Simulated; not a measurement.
# Timings for C2H3Si: PBE, CCSD(T) and more

C2H3Si (SMILES C#[Si][CH2]) has 6 atoms, and is taken here as neutral and with spin multiplicity 2. A run at the CCSD(T)/def2-TZVPP level (146 basis functions) finished in 3.5 min, on 2 threads of an AMD EPYC 7571. Every run below took under five minutes.

Neighbour distances: Si–C 1.68 to 1.74 Å, C–H 1.08 Å. Single points, run with an electronic-structure code. Settings: def2-TZVPP (146 functions); unrestricted. Each run used 2 threads of an AMD EPYC 7571.

| Method | Energy (hartree) | Correlation energy (hartree) | Wall time | Notes |
| --- | --- | --- | --- | --- |
| PBE-D4 | −367.11250 | – | 12 s |  |
| r²SCAN-D4 | −367.28910 | – | 24 s |  |
| B3LYP-D4 | −367.38941 | – | 13 s |  |
| PBE0-D4 | −367.13811 | – | 17 s |  |
| ωB97M-V | −367.29136 | – | 71 s |  |
| CCSD(T) | −366.73225 | −0.43708 | 3.5 min | 7 frozen orbitals |

No ratio to PBE-D4 is drawn for the higher levels, because of different settings or searches for a lower state. ⟨S²⟩ of the unrestricted determinant reaches 1.84, against 0.75 for a pure spin state. The T1 diagnostic reaches 0.076, so coupled cluster is less dependable here than usual.

The CCSD(T) run was launched with `dft run in.yaml --threads 2 --pin off --events-out ev --progress --plain --max-ram 4352MiB`.

Times are wall-clock times, each measured once on a host shared with other jobs, which makes it rough. The times of the program are those of a development build of December 2026. Unless noted, its times include a search for a lower state from other starts. Results belong to these settings; their convergence is not shown here.
